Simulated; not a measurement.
# C4H8Li at 2 levels of theory: results, times and hardware

C4H8Li has 13 atoms, and is taken here as neutral and with spin multiplicity 2. A run at the CCSD(T)/def2-SVP level (105 basis functions) took 44 s, on 2 threads of an Arm Neoverse V1.

Neighbour distances: C–C 1.35 to 1.54 Å, Li–C 2.49 Å, C–H 1.09 to 1.10 Å. Single points, computed with an electronic-structure code. Settings: unrestricted. Hardware for each run: 2 threads of an Arm Neoverse V1.

| Method | Basis | Energy (hartree) | Correlation energy (hartree) | Wall time | Notes |
| --- | --- | --- | --- | --- | --- |
| MP2 | def2-TZVPP (255 functions) | −164.31398 | −0.71555 | 21 s | 4 frozen orbitals |
| CCSD(T) | def2-SVP (105 functions) | −164.06122 | −0.64074 | 44 s | 4 frozen orbitals |

No ratio is drawn from the two times, since the runs differ in settings.

The CCSD(T)/def2-SVP run was launched with `dft run input.yaml --threads 2 --pin off --max-ram 4350MiB --events-out events.jsonl --progress --plain --runs-dir runs`.

Times are wall-clock times, each measured once on a host shared with other jobs, which makes it rough. The times of the program are those of a development build of December 2026. Unless noted, its times include a search for a lower state from other starts. The results hold for the settings shown, and need not be converged.
